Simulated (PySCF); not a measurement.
The cost of calculations on C4H7FS

C4H7FS (SMILES CCSC=CF) has 13 atoms, and is taken here as neutral and with spin multiplicity 1. An NMR calculation at the PBE0/pcSseg-1 level (144 basis functions) finished in 17 s in PySCF, on 1 thread of an Arm Neoverse V1. Every run below took under a minute.

Neighbour distances: C–S 1.75 to 1.83 Å, C–F 1.34 Å, C–C 1.33 to 1.52 Å, C–H 1.08 to 1.09 Å. NMR calculations with fields on a grid, computed with PySCF 2.14.0 (with in-house routines). Settings: pcSseg-1 (144 functions); density fitting. Each one ran with 1 thread of an Arm Neoverse V1.

Method  Mean C shielding (ppm)  Mean H shielding (ppm)  HOMO–LUMO gap (eV)  Wall time  Notes
OPBE    110.1                   28.66                   4.52                22 s
PBE0    105.3                   28.73                   6.50                17 s       also field gradients

No cost ratio is given, since the runs differ in settings.

Times are wall-clock times, each measured once on a host shared with other jobs, which makes it rough. The results hold for the settings shown, and need not be converged.
